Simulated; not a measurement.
# C4H16HfO5Si: results and run times by method

C4H16HfO5Si has 27 atoms, and is taken here as neutral and with spin multiplicity 1. A run at the CCSD(T)/def2-TZVP level (438 basis functions) finished in 37 s, on one NVIDIA H100 GPU and 4 threads of an AMD EPYC 7R13 (Zen 3). Every run below took under a minute.

Neighbour distances include: Hf–O 1.93 to 2.25 Å, Si–O 1.66 Å, C–O 1.38 to 1.39 Å, Hf–H 2.33 Å. The geometry comes from a search for a transition state. Single points, computed with an electronic-structure code. Settings: core potential. Hardware for each run: one NVIDIA H100 GPU and 4 threads of an AMD EPYC 7R13 (Zen 3).

| Method | Basis | Energy (hartree) | Dipole (D) | Wall time | Notes |
| --- | --- | --- | --- | --- | --- |
| LDA | def2-TZVPP | −870.70239 | 1.20 | 5.5 s | also forces |
| PBE-D4 | def2-TZVPP | −875.44811 | 1.19 | 5.2 s | also forces |
| B97M-V | def2-TZVPP | −876.00920 | 1.27 | 9.5 s | also forces |
| r²SCAN-D4 | def2-TZVPP | −875.91076 | 1.19 | 6.8 s | also forces |
| B3LYP-D4 | def2-TZVPP | −876.28245 | 1.17 | 6.4 s | also forces |
| PBE0-D4 | def2-TZVPP | −875.46443 | 1.16 | 5.0 s | also forces |
| ωB97M-V | def2-TZVPP | −875.87618 | 1.18 | 6.8 s | also forces |
| PBE-QIDH | def2-TZVPP | −875.21874 | – | 5.5 s |  |
| MP2 | def2-TZVPP | −874.39074 | – | 4.6 s |  |
| CCSD(T) | def2-TZVP (438 functions) | −874.46056 | – | 37 s |  |

No ratio to PBE-D4/def2-TZVPP is drawn for the higher levels, because of different settings or a GPU on a shared host.

Each time is the wall time of a single run on a host shared with other jobs, which makes it rough. Other jobs may have used the GPU too. The program was a development build of December 2026, and later builds may differ in speed. Unless noted, its times include a search for a lower state from other starts. Results belong to these settings; their convergence is not shown here.
